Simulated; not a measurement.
# Si2HBrCl: results and run times by method

Si2HBrCl has 5 atoms, and is taken here with a charge of +1 and with spin multiplicity 1. A run at the r²SCAN-D4/def2-SVP level (91 basis functions) finished in 1.2 s, on 2 threads of an Intel Xeon Platinum 8375C (Ice Lake).

Neighbour distances: Si–Br 2.39 to 2.81 Å, Si–Cl 1.95 Å, Si–H 1.48 Å. Single points, run with an electronic-structure code. Each run used 2 threads of an Intel Xeon Platinum 8375C (Ice Lake).

| Method | Basis | Energy (hartree) | HOMO–LUMO gap (eV) | Wall time | Notes |
| --- | --- | --- | --- | --- | --- |
| r²SCAN-D4 | def2-SVP (91 functions) | −3612.92253 | 2.19 | 1.2 s | no search from other starts |
| HF | STO-3G (46 functions) | −3570.87818 | – | 0.28 s |  |

No cost ratio is given, since the runs differ in settings.

The r²SCAN-D4/def2-SVP run was launched with `dft run input.yaml --threads 2 --pin off --max-ram 4350MiB --events-out events.jsonl --progress --plain --runs-dir runs`.

Each time is the wall time of a single run on a host shared with other jobs, which makes it rough. The program was a development build of December 2026, and later builds may differ in speed. Unless noted, its times include a search for a lower state from other starts. Results belong to these settings; their convergence is not shown here.
